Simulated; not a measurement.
# Timings for C2H6BF: BLYP, CCSD(T) and more

C2H6BF (SMILES CBCF) has 10 atoms, and is taken here as neutral and with spin multiplicity 1. A run at the CCSD(T)/def2-TZVPP level (208 basis functions) finished in 57 s, on 2 threads of an Intel Xeon Platinum 8559C (Emerald Rapids). Every run below took under a minute.

Neighbour distances: C–F 1.39 Å, B–C 1.56 Å, C–H 1.09 to 1.10 Å, B–H 1.20 Å. Single points, computed with an electronic-structure code. Each one ran with 2 threads of an Intel Xeon Platinum 8559C (Emerald Rapids).

| Method | Basis | Energy (hartree) | Correlation energy (hartree) | HOMO–LUMO gap (eV) | Dipole (D) | Wall time | Notes |
| --- | --- | --- | --- | --- | --- | --- | --- |
| BLYP-D4 | def2-TZVPP (208 functions) | −204.52365 | – | 5.04 | – | 1.2 s |  |
| revPBE-D4 | def2-TZVPP (208 functions) | −204.53169 | – | 5.02 | – | 1.9 s |  |
| B97M-V | def2-TZVPP (208 functions) | −204.55922 | – | 5.80 | – | 6.0 s |  |
| r²SCAN-D4 | def2-TZVPP (208 functions) | −204.47150 | – | 5.71 | 2.29 | 3.3 s | also forces |
| CAM-B3LYP-D4 | def2-TZVPP (208 functions) | −204.50083 | – | 10.19 | – | 2.8 s |  |
| HSE06-D4 | def2-TZVPP (208 functions) | −204.34186 | – | 6.79 | – | 2.5 s |  |
| PBE0-D4 | def2-TZVPP (208 functions) | −204.35334 | – | 7.58 | – | 2.3 s |  |
| PBE-QIDH | def2-TZVPP (208 functions) | −204.32155 | – | – | – | 4.0 s | 4 frozen orbitals |
| MP2 | def2-QZVPP (408 functions) | −204.18263 | −0.75050 | – | – | 17 s | 4 frozen orbitals |
| RPA@PBE | def2-TZVPP (208 functions) | −204.53986 | −1.15807 | – | – | 4.6 s | 4 frozen orbitals |
| CCSD(T) | def2-TZVPP (208 functions) | −204.18331 | −0.76060 | – | – | 57 s | 4 frozen orbitals |

With matching settings and hardware, PBE-QIDH/def2-TZVPP took about 3.2 times as long as BLYP-D4/def2-TZVPP, RPA@PBE/def2-TZVPP about 3.7 times and CCSD(T)/def2-TZVPP about 45 times. No ratio to BLYP-D4/def2-TZVPP is drawn for r²SCAN-D4/def2-TZVPP or MP2/def2-QZVPP, since the runs differ in settings.

The CCSD(T)/def2-TZVPP run was launched with `dft run in.yaml --threads 2 --pin off --events-out ev --progress --plain --max-ram 4352MiB`.

Each time is the wall time of a single run on a host shared with other jobs, which makes it rough. The program was a development build of December 2026, and later builds may differ in speed. Unless noted, its times include a search for a lower state from other starts. The results hold for the settings shown, and need not be converged.
